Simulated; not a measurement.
# Cd13H30S13 at 2 levels of theory: results, times and hardware

Cd13H30S13 has 56 atoms, and is taken here with a charge of +1 and with spin multiplicity 2. A run at the PBE0-D4/def2-TZVP level (1181 basis functions) needed 34 s, on one NVIDIA H100 GPU and 11 threads of an AMD EPYC 7R13 (Zen 3). Every run below took under a minute.

Neighbour distances: Cd–Cd 3.21 Å, Cd–S 2.50 to 3.04 Å, Cd–H 1.67 to 1.99 Å, S–H 1.35 to 1.38 Å. Single points, run with an electronic-structure code. Settings: def2-TZVP (1181 functions); unrestricted; no search from other starts; density fitting; core potential. Each run used one NVIDIA H100 GPU and 11 threads of an AMD EPYC 7R13 (Zen 3).

| Method | Energy (hartree) | Wall time | Notes |
| --- | --- | --- | --- |
| PBE-D4 | −7373.64041 | 20 s | started from an earlier run |
| PBE0-D4 | −7373.93854 | 34 s |  |

No cost ratio is given, since the runs differ in settings.

The PBE0-D4 run was launched with `dft run in.yaml --threads 11 --pin off --events-out ev --progress --plain --max-ram 174080MiB --backend cuda --devices 0, --max-vram 75GiB`.

Times are wall-clock times, each measured once on a host shared with other jobs, which makes it rough. The program was a development build of December 2026, and later builds may differ in speed. The results hold for the settings shown, and need not be converged.
